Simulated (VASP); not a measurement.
# Na5Cl5 at 2 levels of theory: results, times and hardware

The system is a slab of composition Na5Cl5. A run at the r²SCAN level (10 atoms, 6×6×1 k mesh) finished in 32 min in VASP, with 1 MPI rank on a virtual AMD Turin.

Cell: 10 atoms, edges of 3.961, 3.961 and 27.284 Å, angles of 90°. Single points with forces and stress, computed with VASP 6.6.1. Settings: plane waves to 520 eV with PAW (Cl, Na_pv); no spin polarisation.
- PBEsol (4×4×1 mesh): 3.1 min with 1 MPI rank on an AMD EPYC (Zen 5); gap 5.02 eV, largest force 0.004 eV/Å
- r²SCAN (6×6×1 mesh; also fields on a grid): 32 min with 1 MPI rank on a virtual AMD Turin; gap 5.95 eV, largest force 0.010 eV/Å

No ratio is drawn from the two times, since the runs differ in hardware and settings. The time of r²SCAN includes a first step with PBE, which took 5.7 min. A busy host probably lengthened the run of r²SCAN.

Each step of the r²SCAN run was launched with `mpirun -np 1 vasp_std > vasp.out`.

Times are wall-clock times, each measured once on a host shared with other jobs, which makes it rough. Gaps lie between the cell's highest filled and lowest empty level on the k mesh. The results hold for the settings shown, and need not be converged.
